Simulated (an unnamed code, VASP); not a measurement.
# Zn33S31: results and run times by method

The system is a supercell of composition Zn33S31 with a charge of +2 per cell. A run at the HSE06 level (64 atoms, 1×1×1 shifted k mesh) took 35 s in the unnamed code, on one NVIDIA GB300 GPU and 8 threads of an Arm Neoverse V2.

Cell: 64 atoms, edges of 10.713 Å, angles of 90°, 19.21 Å³ per atom. Single point with forces, populations and analysis of states, run with the unnamed code. Settings: plane waves to 420 eV with PAW; a 1×1×1 shifted k mesh; no spin polarisation; symmetry off. HSE06 took 35 s on one NVIDIA GB300 GPU and 8 threads of an Arm Neoverse V2. Result: gap 3.22 eV, largest force 0.159 eV/Å.

The cell is the same as above. Single point with forces, stress and fields on a grid, run with VASP 6.6.1. Settings: plane waves to 400 eV with PAW (S, Zn); a 1×1×1 shifted k mesh; no spin polarisation; symmetry off. PBEsol result: largest force 0.007 eV/Å.

The HSE06 run was launched with `dft run in.yaml --threads 8 --pin off --max-ram 118750MiB --runs-dir r --events-out ev --progress --plain --backend cuda --devices 0,`.

Times are wall-clock times, each measured once on a host shared with other jobs, which makes it rough. Other jobs may have used the GPU too. The times of the unnamed code are those of a development build of December 2026. Gaps lie between the cell's highest filled and lowest empty level on the k mesh. The results hold for the settings shown, and need not be converged.
